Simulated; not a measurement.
C2H9BSi2 at 11 levels of theory: results, times and hardware

C2H9BSi2 has 14 atoms, and is taken here as neutral and with spin multiplicity 1. A run at the CCSD(T)/def2-TZVPP level (303 basis functions) needed 19 min, on 4 threads of an Arm Neoverse V1.

Neighbour distances include: Si–Si 2.40 Å, Si–C 1.87 to 1.91 Å, B–Si 1.92 to 2.19 Å, Si–H 1.49 to 1.50 Å. Single points, computed with an electronic-structure code. Each run used 4 threads of an Arm Neoverse V1.

Method        Basis                       Energy (hartree)  Correlation energy (hartree)  HOMO–LUMO gap (eV)  Dipole (D)  Wall time  Notes
LDA           def2-TZVPP (303 functions)  −682.10129        –                             2.91                –           2.4 s
BLYP-D4       def2-TZVPP (303 functions)  −685.43140        –                             2.93                –           4.1 s
B97M-V        def2-TZVPP (303 functions)  −685.36008        –                             3.26                –           16 s
r²SCAN-D4     def2-TZVPP (303 functions)  −685.36956        –                             3.23                2.29        9.0 s      also forces
CAM-B3LYP-D4  def2-TZVPP (303 functions)  −685.42886        –                             6.76                –           6.5 s
HSE06-D4      def2-TZVPP (303 functions)  −685.09499        –                             3.85                –           6.0 s
PBE0-D4       def2-TZVPP (303 functions)  −685.11625        –                             4.60                –           6.0 s
B2PLYP        def2-TZVPP (303 functions)  −685.12906        –                             –                   –           11 s       13 frozen orbitals
MP2           def2-QZVPP (581 functions)  −684.30880        −0.76410                      –                   –           55 s       13 frozen orbitals
RPA@PBE       def2-TZVPP (303 functions)  −684.73991        −1.27653                      –                   –           10 s       13 frozen orbitals
CCSD(T)       def2-TZVPP (303 functions)  −684.33674        −0.81444                      –                   –           19 min     13 frozen orbitals

At the same numerical settings on the same kind of machine, B2PLYP/def2-TZVPP took about 4.5 times as long as LDA/def2-TZVPP, RPA@PBE/def2-TZVPP about 4.2 times and CCSD(T)/def2-TZVPP about 480 times. No ratio to LDA/def2-TZVPP is drawn for r²SCAN-D4/def2-TZVPP or MP2/def2-QZVPP, since the runs differ in settings.

The CCSD(T)/def2-TZVPP run was launched with:
    dft run in.yaml --threads 4 --pin off --events-out ev --progress --plain --max-ram 10444MiB

Times are wall-clock times, each measured once on a host shared with other jobs, which makes it rough. The program was a development build of December 2026, and later builds may differ in speed. Unless noted, its times include a search for a lower state from other starts. The results hold for the settings shown, and need not be converged.
